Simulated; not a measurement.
What PBE and RPA@PBE cost for Ni2Cu4

Ni2Cu4 has 6 atoms, and is taken here with a charge of −1 and with spin multiplicity 2. A run at the RPA@PBE/def2-SVPD level (204 basis functions) needed 60 s, on 4 threads of an Arm Neoverse V2, building on an earlier run. Every run below took under five minutes.

Neighbour distances: Cu–Cu 2.41 Å, Ni–Cu 2.35 to 2.40 Å, Ni–Ni 2.40 Å. Single points, computed with an electronic-structure code. Settings: unrestricted; no search from other starts; started from an earlier run. Each one ran with 4 threads of an Arm Neoverse V2.

Method        Basis                      Energy (hartree)  Correlation energy (hartree)  Wall time  Notes
PBE-D4        def2-SVP (186 functions)   −9576.05985       –                             38 s       also forces
r²SCAN-D4     def2-SVP (186 functions)   −9577.41133       –                             1.7 min
BHLYP-D4      def2-SVP (186 functions)   −9577.11143       –                             2.2 min
CAM-B3LYP-D4  def2-SVP (186 functions)   −9578.03680       –                             2.6 min
PBE0-D4       def2-SVP (186 functions)   −9576.01403       –                             1.7 min
B2PLYP        def2-SVP (186 functions)   −9575.52872       –                             2.1 min    46 frozen orbitals
MP2           def2-SVPD (204 functions)  −9570.19931       −2.15768                      1.8 min    46 frozen orbitals
RPA@PBE       def2-SVPD (204 functions)  −9570.64639       −3.14351                      60 s       46 frozen orbitals

No ratio to PBE-D4/def2-SVP is drawn for the higher levels, since the runs differ in settings. The highest filled level lies above zero in at least one run, where the extra charge is then held only by the finite basis. ⟨S²⟩ of the unrestricted determinant reaches 1.96, against 0.75 for a pure spin state.

The RPA@PBE/def2-SVPD run was launched with:
    dft run in.yaml --threads 4 --pin off --events-out ev --progress --plain --max-ram 4787MiB

Times are wall-clock times, each measured once on a shared host, where other jobs can slow it. The times of the program are those of a development build of December 2026. The results hold for the settings shown, and need not be converged.
